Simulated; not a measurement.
# C2H8B2Ca: results and run times by method

C2H8B2Ca has 13 atoms, and is taken here as neutral and with spin multiplicity 3, which need not be its ground state. A run at the PBE0/def2-TZVPD level (256 basis functions) took 30 s, on 2 threads of an Arm Neoverse V2. Every run below took under a minute.

Neighbour distances include: Ca–C 2.68 Å, Ca–B 2.69 to 3.07 Å, C–C 1.51 Å, B–C 1.48 to 1.70 Å. Single point, computed with an electronic-structure code. Settings: def2-TZVPD (256 functions); unrestricted. PBE0 took 30 s on 2 threads of an Arm Neoverse V2. Result: energy −807.84707 hartree.

Another geometry was used too. Neighbour distances include: Ca–C 2.66 Å, Ca–B 2.68 to 3.02 Å, C–C 1.50 Å, B–C 1.49 to 1.68 Å. Single point, run with an electronic-structure code. Settings: def2-SVP (120 functions); unrestricted; no search from other starts. r²SCAN-D4 took 6.6 s on 2 threads of an Arm Neoverse V2. Result: energy −807.86117 hartree.

The PBE0/def2-TZVPD run was launched with `dft run input.yaml --threads 2 --pin off --max-ram 4350MiB --events-out events.jsonl --progress --plain --runs-dir runs`.

Times are wall-clock times, each measured once on a shared host, where other jobs can slow it. The program was a development build of December 2026, and later builds may differ in speed. Unless noted, its times include a search for a lower state from other starts. The results hold for the settings shown, and need not be converged.
